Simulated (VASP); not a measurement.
What PBEsol and HSE06 cost for Ba2SrTi3O9

The system is an interface cell of composition Ba2SrTi3O9. A run at the HSE06 level (15 atoms, 4×4×1 k mesh) needed 40 min in VASP, on one NVIDIA H100 GPU and 4 MPI ranks on an AMD EPYC 7R13 (Zen 3).

Cell: 15 atoms, edges of 3.891, 3.891 and 12.204 Å, angles of 90°. Single points with forces and stress, run with VASP 6.6.1. Settings: plane waves to 520 eV with PAW (Ba_sv, O, Sr_sv, Ti_sv); no spin polarisation.

Method  k mesh  Gap (eV)  Largest force (eV/Å)  Wall time  Hardware                                              Notes
PBEsol  5×5×1   2.02      0.072                 2.7 min    1 MPI rank, Intel Xeon (Emerald Rapids)
HSE06   4×4×1   3.36      0.234                 40 min     1 × NVIDIA H100 + 4 MPI ranks, AMD EPYC 7R13 (Zen 3)  PRECFOCK = Fast

No cost ratio is given, since the runs differ in hardware and settings. The time of HSE06 includes a first step with PBE, which took 71 s. A busy host probably lengthened the run of HSE06.

Each step of the HSE06 run was launched with:
    mpirun -np 4 vasp_std > vasp.out

Each time is the wall time of a single run on a host shared with other jobs, which makes it rough. Other jobs may have used the GPU too. Gaps lie between the cell's highest filled and lowest empty level on the k mesh. The results hold for the settings shown, and need not be converged.
